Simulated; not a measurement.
The cost of calculations on AlSiH3

AlSiH3 has 5 atoms, and is taken here with a charge of +1 and with spin multiplicity 2. A run at the CCSDT(Q)/cc-pVDZ level (51 basis functions) finished in 22 s, on 1 thread of an Arm Neoverse V2. Every run below took under a minute.

Neighbour distances: Al–Si 2.38 Å, Si–H 1.49 Å, Al–H 1.60 Å. Single points, computed with an electronic-structure code. Hardware for each run: 1 thread of an Arm Neoverse V2.

Method          Basis                   Energy (hartree)  Correlation energy (hartree)  Wall time  Notes
PBE             cc-pVDZ (51 functions)  −533.05141        –                             4.8 s      unrestricted
r²SCAN          cc-pVDZ (51 functions)  −533.28513        –                             10 s       unrestricted; also forces
HF              cc-pVDZ (51 functions)  −532.25517        –                             1.1 s      unrestricted
B3LYP           cc-pVDZ (51 functions)  −533.38545        –                             7.0 s      unrestricted
r²SCANh         cc-pVDZ (51 functions)  −533.28159        –                             8.5 s      unrestricted
ωB97M-V         cc-pVDZ (51 functions)  −533.29170        –                             14 s       unrestricted; also forces
B2PLYP          cc-pVDZ (51 functions)  −533.09108        –                             5.5 s      10 frozen orbitals; unrestricted
MP2             cc-pVDZ (51 functions)  −532.38605        −0.13088                      1.9 s      no frozen orbitals; unrestricted; also forces
RPA@PBE         cc-pVDZ (51 functions)  −532.52895        −0.29863                      10 s       10 frozen orbitals; unrestricted
SC-NEVPT2(7,6)  6-31G* (44 functions)   −532.31877        –                             2.8 s      frozen core; restricted open-shell
CCSD(T)         cc-pVDZ (51 functions)  −532.42298        −0.17135                      6.5 s      10 frozen orbitals; unrestricted; also forces
CCSDT(Q)        cc-pVDZ (51 functions)  −532.42461        −0.17298                      22 s       10 frozen orbitals; unrestricted

No ratio to PBE/cc-pVDZ is drawn for the higher levels, because of different settings or searches for a lower state. Some correlated runs don't start from the lowest Hartree–Fock determinant. CCSDT(Q)/cc-pVDZ lies 1.63 millihartree below CCSD(T)/cc-pVDZ.

The CCSDT(Q)/cc-pVDZ run was launched with:
    dft run in.yaml --threads 1 --pin off --events-out ev --progress --plain --max-ram 2393MiB

Times are wall-clock times, each measured once on a shared host, where other jobs can slow it. The program was a development build of December 2026, and later builds may differ in speed. Unless noted, its times include a search for a lower state from other starts. Results belong to these settings; their convergence is not shown here.
